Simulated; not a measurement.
# How long does r²SCAN take for Hf7GeO16?

The system is a periodic cell of composition Hf7GeO16. A relaxation of cell and atoms at the r²SCAN level (24 atoms, 2×4×4 k mesh) needed 6.3 min, on 8 threads of an Intel Xeon Platinum 8259CL (Cascade Lake).

Starting cell: 24 atoms, space group P1, edges of 10.188, 5.151 and 5.276 Å, angles of 90°, 99.6° and 90°, 11.38 Å³ per atom. Relaxations of cell and atoms, computed with an electronic-structure code. Settings: a 2×4×4 k mesh; no spin polarisation.
- PBE (plane waves to 420 eV with PAW (an earlier set)): 75 s on 8 threads of an Intel Xeon 6975P-C (Granite Rapids); relaxed volume 11.68 Å³/atom, gap 3.59 eV
- PBEsol (plane waves to 420 eV with PAW (an earlier set)): 74 s on 8 threads of an Intel Xeon 6975P-C (Granite Rapids); relaxed volume 11.28 Å³/atom, gap 3.58 eV
- r²SCAN (plane waves to 500 eV with PAW (an earlier set)): 6.3 min on 8 threads of an Intel Xeon Platinum 8259CL (Cascade Lake); relaxed volume 11.36 Å³/atom, gap 4.37 eV

No ratio to PBE is drawn for r²SCAN, since the runs differ in hardware and settings.

The r²SCAN run was launched with `dft run input.yaml --threads 8 --pin off --max-ram 24576MiB --backend cpu --events-out ev --progress --plain --runs-dir out`.

Times are wall-clock times, each measured once on a shared host, where other jobs can slow it. The program was a development build of December 2026, and later builds may differ in speed. Gaps are read on the k mesh, which can miss the band edges. The results hold for the settings shown, and need not be converged.
